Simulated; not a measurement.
# What HF and r²SCAN cost for CH5AlGeO

CH5AlGeO has 9 atoms, and is taken here as neutral and with spin multiplicity 1. A run at the r²SCAN-D4/def2-SVP level (103 basis functions) needed 2.2 s, on 2 threads of an Arm Neoverse V1. Every run below took under ten seconds.

Neighbour distances: Al–Ge 2.67 Å, Ge–O 1.59 Å, Al–H 1.64 Å, C–H 1.08 to 1.09 Å. No bond of normal length joins CH4 and AlGeHO, which come within 2.83 Å. Single points, run with an electronic-structure code. Each run used 2 threads of an Arm Neoverse V1.

| Method | Basis | Energy (hartree) | Wall time | Notes |
| --- | --- | --- | --- | --- |
| r²SCAN-D4 | def2-SVP (103 functions) | −2435.17055 | 2.2 s | no search from other starts |
| HF | STO-3G (42 functions) | −2404.77033 | 0.22 s |  |

No cost ratio is given, since the runs differ in settings.

The r²SCAN-D4/def2-SVP run was launched with `dft run input.yaml --threads 2 --pin off --max-ram 4350MiB --events-out events.jsonl --progress --plain --runs-dir runs`.

Times are wall-clock times, each measured once on a host shared with other jobs, which makes it rough. The times of the program are those of a development build of December 2026. Unless noted, its times include a search for a lower state from other starts. Results belong to these settings; their convergence is not shown here.
